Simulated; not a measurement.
C4H10B2S at 3 levels of theory: results, times and hardware

C4H10B2S (SMILES C=CBCBSC) has 17 atoms, and is taken here as neutral and with spin multiplicity 1. A run at the CCSD(T)/def2-SVP level (152 basis functions) needed 40 s, on 4 threads of an Arm Neoverse V1. Every run below took under a minute.

Neighbour distances include: C–S 1.83 Å, B–S 1.78 Å, C–C 1.35 Å, B–C 1.55 to 1.57 Å. Single points, computed with an electronic-structure code. Each run used 4 threads of an Arm Neoverse V1.

Method   Basis                       Energy (hartree)  Correlation energy (hartree)  Wall time  Notes
MP2      def2-TZVPP (368 functions)  −605.33324        −1.04620                      13 s       11 frozen orbitals
CCSD(T)  def2-SVP (152 functions)    −604.89119        −0.96557                      40 s       11 frozen orbitals

No cost ratio is given, since the runs differ in settings.

Another geometry was used too. Neighbour distances include: C–S 1.83 Å, B–S 1.77 Å, C–C 1.33 Å, B–C 1.55 to 1.58 Å. Single point, computed with an electronic-structure code. Settings: def2-SVP (152 functions); no search from other starts. r²SCAN-D4 took 2.4 s on 4 threads of an Arm Neoverse V1. Result: energy −605.89318 hartree.

The CCSD(T)/def2-SVP run was launched with:
    dft run input.yaml --threads 4 --pin off --max-ram 7830MiB --events-out events.jsonl --progress --plain --runs-dir runs

Each time is the wall time of a single run on a shared host, where other jobs can slow it. The program was a development build of December 2026, and later builds may differ in speed. Unless noted, its times include a search for a lower state from other starts. Results belong to these settings; their convergence is not shown here.
